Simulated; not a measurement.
GaGeHOF: results and run times by method

GaGeHOF (SMILES [OH][Ga][Ge][F]) has 5 atoms, and is taken here as neutral and with spin multiplicity 2. A run at the r²SCAN-D4/def2-SVP level (97 basis functions) needed 1.9 s, on 2 threads of an Intel Xeon 6975P-C (Granite Rapids).

Neighbour distances: Ga–Ge 2.64 Å, Ge–F 1.85 Å, Ga–O 1.73 Å, O–H 0.95 Å. Single points, computed with an electronic-structure code. Settings: unrestricted. Hardware for each run: 2 threads of an Intel Xeon 6975P-C (Granite Rapids).

Method     Basis                    Energy (hartree)  Wall time  Notes
r²SCAN-D4  def2-SVP (97 functions)  −4176.82205       1.9 s      no search from other starts
HF         STO-3G (47 functions)    −4125.08577       15 s

No ratio is drawn from the two times, since the runs differ in settings. ⟨S²⟩ of the unrestricted determinant reaches 1.58, against 0.75 for a pure spin state.

The r²SCAN-D4/def2-SVP run was launched with:
    dft run input.yaml --threads 2 --pin off --max-ram 4350MiB --events-out events.jsonl --progress --plain --runs-dir runs

Times are wall-clock times, each measured once on a shared host, where other jobs can slow it. The times of the program are those of a development build of December 2026. Unless noted, its times include a search for a lower state from other starts. Results belong to these settings; their convergence is not shown here.
